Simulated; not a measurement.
# CHGeSi: results and run times by method

CHGeSi has 4 atoms, and is taken here with a charge of +1 and with spin multiplicity 3, which need not be its ground state. A run at the CCSDT(Q)/cc-pVDZ level (64 basis functions) finished in 70 s, on 1 thread of an Intel Xeon Platinum 8488C (Sapphire Rapids).

Neighbour distances: Ge–Si 2.39 Å, Ge–C 2.09 Å, Si–C 1.74 Å, C–H 1.08 Å. Single points, run with an electronic-structure code. Each one ran with 1 thread of an Intel Xeon Platinum 8488C (Sapphire Rapids).

| Method | Basis | Energy (hartree) | Correlation energy (hartree) | Wall time | Notes |
| --- | --- | --- | --- | --- | --- |
| BLYP | cc-pVDZ (64 functions) | −2404.82047 | – | 4.3 s | unrestricted |
| PBE | cc-pVDZ (64 functions) | −2404.25793 | – | 4.2 s | unrestricted |
| B97M-V | cc-pVDZ (64 functions) | −2404.29653 | – | 15 s | unrestricted |
| r²SCAN | cc-pVDZ (64 functions) | −2404.69903 | – | 10 s | unrestricted |
| HF | cc-pVDZ (64 functions) | −2402.33963 | – | 8.5 s | unrestricted |
| B3LYP | cc-pVDZ (64 functions) | −2404.82588 | – | 3.2 s | unrestricted |
| PBE0 | cc-pVDZ (64 functions) | −2404.33084 | – | 3.6 s | unrestricted |
| ωB97M-V | cc-pVDZ (64 functions) | −2404.61616 | – | 11 s | unrestricted |
| B2PLYP | cc-pVDZ (64 functions) | −2404.18348 | – | 11 s | 20 frozen orbitals; unrestricted |
| MP2 | def2-SVP (69 functions) | −2402.23597 | −0.26816 | 16 s | 20 frozen orbitals; restricted open-shell; density fitting |
| RPA@PBE | cc-pVDZ (64 functions) | −2402.76192 | −0.46008 | 7.0 s | 20 frozen orbitals; unrestricted |
| SC-NEVPT2(10,10) | cc-pVDZ (64 functions) | −2402.60185 | – | 43 s | frozen core; restricted open-shell |
| CCSD(T) | cc-pVDZ (64 functions) | −2402.64316 | −0.31380 | 21 s | 20 frozen orbitals; restricted open-shell |
| CCSDT(Q) | cc-pVDZ (64 functions) | −2402.64651 | −0.31715 | 70 s | 20 frozen orbitals; restricted open-shell |

No ratio to PBE/cc-pVDZ is drawn for the higher levels, because of different settings or searches for a lower state. ⟨S²⟩ of the unrestricted determinant reaches 2.15, against 2.00 for a pure spin state. CCSDT(Q)/cc-pVDZ lies 3.35 millihartree below CCSD(T)/cc-pVDZ.

The CCSDT(Q)/cc-pVDZ run was launched with `dft run in.yaml --threads 1 --pin off --events-out ev --progress --plain --max-ram 2393MiB`.

Each time is the wall time of a single run on a host shared with other jobs, which makes it rough. The times of the program are those of a development build of December 2026. Unless noted, its times include a search for a lower state from other starts. The results hold for the settings shown, and need not be converged.
